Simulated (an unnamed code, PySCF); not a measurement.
# C5H7GeN at 4 levels of theory: results, times and hardware

C5H7GeN (SMILES [GeH3][c]1ccccn1) has 14 atoms, and is taken here as neutral and with spin multiplicity 1. A run at the CCSD(T)/def2-SVP level (151 basis functions) needed 97 s in the unnamed code, on 2 threads of an Intel Xeon at 2.7 GHz.

Neighbour distances include: Ge–C 1.97 Å, C–N 1.34 to 1.35 Å, C–C 1.40 to 1.41 Å, Ge–H 1.55 Å. Single points, run with the unnamed code. Each run used 2 threads of an Intel Xeon at 2.7 GHz.
- MP2 (def2-TZVPP, 332 functions; 15 frozen orbitals): 27 s; energy −2324.54573 hartree, correlation energy −1.24597 hartree
- CCSD(T) (def2-SVP, 151 functions; 15 frozen orbitals): 97 s; energy −2323.89275 hartree, correlation energy −1.12773 hartree

No ratio is drawn from the two times, since the runs differ in settings.

Another geometry was used too. Neighbour distances include: Ge–C 1.96 Å, C–N 1.33 to 1.34 Å, C–C 1.39 to 1.40 Å, Ge–H 1.54 Å. TDDFT calculation with polarisability, computed with PySCF 2.14.0 (with in-house routines). Settings: def2-SVPD (214 functions); density fitting; continuum solvent, dimethylsulfoxide; CAM-B3LYP (6 singlets). Result: lowest singlet excitation 4.88 eV, HOMO–LUMO gap 8.80 eV.

Another geometry was used too. Neighbour distances include: Ge–C 1.95 Å, C–N 1.32 to 1.33 Å, C–C 1.38 to 1.39 Å, Ge–H 1.48 to 1.50 Å. Single point, computed with the unnamed code. Settings: def2-SVP (151 functions); no search from other starts. r²SCAN-D4 took 4.5 s on 2 threads of an Intel Xeon at 2.7 GHz. Result: energy −2325.88335 hartree, HOMO–LUMO gap 4.22 eV.

The CCSD(T)/def2-SVP run was launched with `dft run input.yaml --threads 2 --pin off --max-ram 5220MiB --events-out events.jsonl --progress --plain --runs-dir runs`.

Each time is the wall time of a single run on a host shared with other jobs, which makes it rough. The times of the unnamed code are those of a development build of December 2026. Unless noted, its times include a search for a lower state from other starts. Results belong to these settings; their convergence is not shown here.
